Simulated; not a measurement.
# Si2HO at 3 levels of theory: results, times and hardware

Si2HO (SMILES O[Si]#[Si+]) has 4 atoms, and is taken here with a charge of +1 and with spin multiplicity 1. A geometry optimisation at the PBE0-D4/def2-TZVP level (111 basis functions) took 50 s, on 2 threads of an Arm Neoverse V2.

Neighbour distances at the start: Si–Si 2.20 Å, Si–O 1.57 Å, O–H 0.96 Å. Geometry optimisations, computed with an electronic-structure code.

| Method | Basis | Energy (hartree) | Wall time | Hardware |
| --- | --- | --- | --- | --- |
| PBE-D4 | def2-SVP (55 functions) | −653.82243 | 29 s | 1 thread, Arm Neoverse V1 |
| PBE0-D4 | def2-TZVP (111 functions) | −654.20592 | 50 s | 2 threads, Arm Neoverse V2 |

No cost ratio is given, since the runs differ in hardware and settings.

Another geometry was used too. Neighbour distances: Si–Si 2.20 Å, Si–O 1.56 Å, O–H 0.96 Å. Single point, computed with an electronic-structure code. Settings: def2-SVP (55 functions); no search from other starts. r²SCAN-D4 took 2.9 s on 2 threads of an Arm Neoverse V2. Result: energy −654.08056 hartree.

The PBE0-D4/def2-TZVP run was launched with `dft run in.yaml --threads 2 --pin off --events-out ev --progress --plain --max-ram 4352MiB`.

Each time is the wall time of a single run on a shared host, where other jobs can slow it. The program was a development build of December 2026, and later builds may differ in speed. Unless noted, its times include a search for a lower state from other starts. Results belong to these settings; their convergence is not shown here.
